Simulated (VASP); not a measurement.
# What PBE and r²SCAN cost for LaC6N9

The system is a periodic cell of composition LaC6N9. A run at the r²SCAN level (32 atoms, 4×4×3 k mesh) took 16 min in VASP, on one NVIDIA H100 GPU and 4 MPI ranks on an AMD EPYC 7R13 (Zen 3).

Cell: 32 atoms, space group Cmcm, edges of 7.077, 7.077 and 10.352 Å, angles of 90°, 90° and 111.4°, 15.08 Å³ per atom. Single points with forces, stress and field gradients, computed with VASP 6.6.1. Settings: a 4×4×3 k mesh; no spin polarisation.
- PBE (plane waves to 520 eV with PAW (C, La, N)): 2.2 min on one NVIDIA H100 GPU and 1 MPI rank on an AMD EPYC 7R13 (Zen 3); gap 3.73 eV, pressure 2.7 GPa, largest force 0.765 eV/Å
- r²SCAN (plane waves to 580 eV with PAW (C, La, N)): 16 min on one NVIDIA H100 GPU and 4 MPI ranks on an AMD EPYC 7R13 (Zen 3); gap 4.18 eV, pressure 0.0 GPa, largest force 0.042 eV/Å

No cost ratio is given, since the runs differ in hardware and settings. The time of r²SCAN includes a first step with PBE, which took 2.5 min. A busy host probably lengthened the run of r²SCAN.

Each step of the r²SCAN run was launched with `mpirun -np 4 vasp_std > vasp.out`.

Each time is the wall time of a single run on a host shared with other jobs, which makes it rough. Other jobs may have used the GPU too. Gaps are read on the k mesh, which can miss the band edges. The results hold for the settings shown, and need not be converged.
